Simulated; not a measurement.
# The cost of calculations on CH3AgNNa

CH3AgNNa has 7 atoms, and is taken here as neutral and with spin multiplicity 1. A run at the r²SCAN-D4/def2-SVP level (89 basis functions) finished in 2.1 s, on 2 threads of an Arm Neoverse V1. Every run below took under ten seconds.

Neighbour distances include: Na–Ag 2.85 Å, Ag–N 2.08 Å, Ag–C 2.22 Å, Na–C 2.28 Å. No bond of normal length joins CHAgNNa, H and H, which come within 0.80 Å. Single points, run with an electronic-structure code. Each one ran with 2 threads of an Arm Neoverse V1.

| Method | Basis | Energy (hartree) | Wall time | Notes |
| --- | --- | --- | --- | --- |
| r²SCAN-D4 | def2-SVP (89 functions) | −403.71100 | 2.1 s | no search from other starts; core potential |
| HF | STO-3G (49 functions) | −5399.27433 | 0.42 s |  |

No cost ratio is given, since the runs differ in settings.

The r²SCAN-D4/def2-SVP run was launched with `dft run input.yaml --threads 2 --pin off --max-ram 4350MiB --events-out events.jsonl --progress --plain --runs-dir runs`.

Each time is the wall time of a single run on a shared host, where other jobs can slow it. The times of the program are those of a development build of December 2026. Unless noted, its times include a search for a lower state from other starts. The results hold for the settings shown, and need not be converged.
